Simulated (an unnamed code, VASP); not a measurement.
# What r²SCAN cost for NbAu3O4

The system is a crystal of composition NbAu3O4. A relaxation of cell and atoms at the r²SCAN+rVV10 level (8 atoms, 6×6×6 k mesh) finished in 22 min in VASP, with 1 MPI rank on an AMD EPYC (Zen 5).

Starting cell: 8 atoms, space group Pm-3m, edges of 4.655 Å, angles of 90°, 12.61 Å³ per atom. Relaxation of cell and atoms, run with VASP 6.6.1. Settings: plane waves to 660 eV with PAW (Au, Nb_sv, O); a 6×6×6 k mesh; no spin polarisation. r²SCAN+rVV10 took 22 min with 1 MPI rank on an AMD EPYC (Zen 5). Result: relaxed volume 12.80 Å³/atom, no gap.

The time of r²SCAN+rVV10 includes a first relaxation with PBE, which took 4.4 min.

Starting cell: 8 atoms, space group P1, edges of 4.566, 4.639 and 4.690 Å, angles of 89.3°, 90.2° and 89.6°, 12.42 Å³ per atom. Relaxation of cell and atoms, computed with the unnamed code. Settings: plane waves to 420 eV with PAW; a 4×4×4 k mesh; no spin polarisation; PBEsol. Result: relaxed volume 17.82 Å³/atom, gap 1.64 eV.

Each step of the r²SCAN+rVV10 run was launched with `mpirun -np 1 vasp_std > vasp.out`.

Each time is the wall time of a single run on a host shared with other jobs, which makes it rough. Gaps are read on the k mesh, which can miss the band edges. Results belong to these settings; their convergence is not shown here.
